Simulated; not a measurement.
# Timings for CH2SSe: B97M-V and r²SCAN

CH2SSe (SMILES SC=[Se]) has 5 atoms, and is taken here as neutral and with spin multiplicity 3, which need not be its ground state. A run at the r²SCAN-D4/def2-SVP level (74 basis functions) took 1.8 s, on 1 thread of an Intel Xeon 6975P-C (Granite Rapids). Every run below took under five minutes.

Neighbour distances: C–Se 1.76 Å, C–S 1.71 Å, S–H 1.35 Å, C–H 1.09 Å. Single point with forces, computed with an electronic-structure code. Settings: pcseg-2 (135 functions); unrestricted; density fitting. B97M-V took 66 s on 2 threads of an Arm Neoverse V1. Result: energy −2838.47115 hartree, dipole 0.26 D.

Another geometry was used too. Neighbour distances: C–Se 1.76 Å, C–S 1.72 Å, S–H 1.34 Å, C–H 1.08 Å. Single point, run with an electronic-structure code. Settings: def2-SVP (74 functions); unrestricted; no search from other starts. r²SCAN-D4 took 1.8 s on 1 thread of an Intel Xeon 6975P-C (Granite Rapids). Result: energy −2838.45655 hartree.

The r²SCAN-D4/def2-SVP run was launched with `dft run input.yaml --threads 1 --pin off --max-ram 2610MiB --events-out events.jsonl --progress --plain --runs-dir runs`.

Each time is the wall time of a single run on a shared host, where other jobs can slow it. The program was a development build of December 2026, and later builds may differ in speed. Unless noted, its times include a search for a lower state from other starts. Results belong to these settings; their convergence is not shown here.
